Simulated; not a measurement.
# CrTe2: results and run times by method

The system is a crystal of composition CrTe2. A relaxation of cell and atoms at the r²SCAN level (3 atoms, 12×12×4 k mesh) took 6.1 min, on 1 thread of an Intel Xeon 6975P-C (Granite Rapids).

Starting cell: 3 atoms, space group P-6m2, edges of 3.476, 3.476 and 17.106 Å, angles of 90°, 90° and 120°, 59.68 Å³ per atom. Relaxation of cell and atoms, run with an electronic-structure code. Further output: populations and fields on a grid. Settings: plane waves to 500 eV with PAW; a 12×12×4 k mesh; spin-polarised. r²SCAN took 6.1 min on 1 thread of an Intel Xeon 6975P-C (Granite Rapids). Result: relaxed volume 66.75 Å³/atom, no gap, net moment 2.16 μB.

Starting cell: 3 atoms, space group P-6m2, edges of 3.383, 3.383 and 16.725 Å, angles of 90°, 90° and 120°, 55.25 Å³ per atom. Relaxation of cell and atoms, run with an electronic-structure code. Further output: populations. Settings: plane waves to 420 eV with PAW; a 12×12×4 k mesh; spin-polarised. PBE-D3(BJ) took 14 min on 1 thread of an AMD EPYC 9B14 (Zen 4). Result: relaxed volume 53.32 Å³/atom, gap 0.53 eV.

The r²SCAN run was launched with `dft run input.yaml --threads 1 --pin off --max-ram 2560MiB --backend cpu --events-out ev --progress --plain --runs-dir out`.

Times are wall-clock times, each measured once on a shared host, where other jobs can slow it. The program was a development build of December 2026, and later builds may differ in speed. With spin, its times can include a search for a lower state. Gaps are read on the k mesh, which can miss the band edges. Some runs may not have reached the lowest state. The results hold for the settings shown, and need not be converged.
